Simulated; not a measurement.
# The cost of calculations on CH3AlGaSi

CH3AlGaSi has 7 atoms, and is taken here as neutral and with spin multiplicity 2. A run at the r²SCAN-D4/def2-SVP level (97 basis functions) needed 3.3 s, on 2 threads of an Intel Xeon Platinum 8375C (Ice Lake).

Neighbour distances include: Ga–C 2.06 Å, Al–Si 2.50 Å, Si–C 1.81 Å, Al–C 2.00 Å. Single points, computed with an electronic-structure code. Settings: unrestricted. Each run used 2 threads of an Intel Xeon Platinum 8375C (Ice Lake).
- r²SCAN-D4 (def2-SVP, 97 functions; no search from other starts): 3.3 s; energy −2496.04640 hartree
- HF (STO-3G, 44 functions): 9.9 s; energy −2464.59267 hartree

No cost ratio is given, since the runs differ in settings. ⟨S²⟩ of the unrestricted determinant reaches 1.75, against 0.75 for a pure spin state.

The r²SCAN-D4/def2-SVP run was launched with `dft run input.yaml --threads 2 --pin off --max-ram 4350MiB --events-out events.jsonl --progress --plain --runs-dir runs`.

Each time is the wall time of a single run on a shared host, where other jobs can slow it. The times of the program are those of a development build of December 2026. Unless noted, its times include a search for a lower state from other starts. The results hold for the settings shown, and need not be converged.
